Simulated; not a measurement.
# How long does HSE06 take for Ca31F64?

The system is a supercell of composition Ca31F64 with a charge of −2 per cell. A run at the HSE06 level (95 atoms, 1×1×1 shifted k mesh) needed 49 s, on one NVIDIA GB300 GPU and 8 threads of an Arm Neoverse V2.

Cell: 95 atoms, edges of 10.843 Å, angles of 90°, 13.42 Å³ per atom. Single point with forces, populations and analysis of states, computed with an electronic-structure code. Settings: plane waves to 420 eV with PAW; a 1×1×1 shifted k mesh; no spin polarisation; symmetry off. HSE06 took 49 s on one NVIDIA GB300 GPU and 8 threads of an Arm Neoverse V2. Result: gap 9.47 eV, largest force 0.033 eV/Å.

Starting cell: 95 atoms, edges of 10.843 Å, angles of 90°, 13.42 Å³ per atom. Its atoms' positions may differ from those above. Relaxation of the atoms, computed with an electronic-structure code. Further output: populations. Settings: plane waves to 420 eV with PAW; a 1×1×1 shifted k mesh; no spin polarisation; symmetry off. PBEsol took 6.5 s on one NVIDIA GB300 GPU and 8 threads of an Arm Neoverse V2. Result: gap 7.24 eV.

The HSE06 run was launched with `dft run in.yaml --threads 8 --pin off --max-ram 118750MiB --runs-dir r --events-out ev --progress --plain --backend cuda --devices 0,`.

Each time is the wall time of a single run on a host shared with other jobs, which makes it rough. Other jobs may have used the GPU too. The times of the program are those of a development build of December 2026. Gaps lie between the cell's highest filled and lowest empty level on the k mesh. Results belong to these settings; their convergence is not shown here.
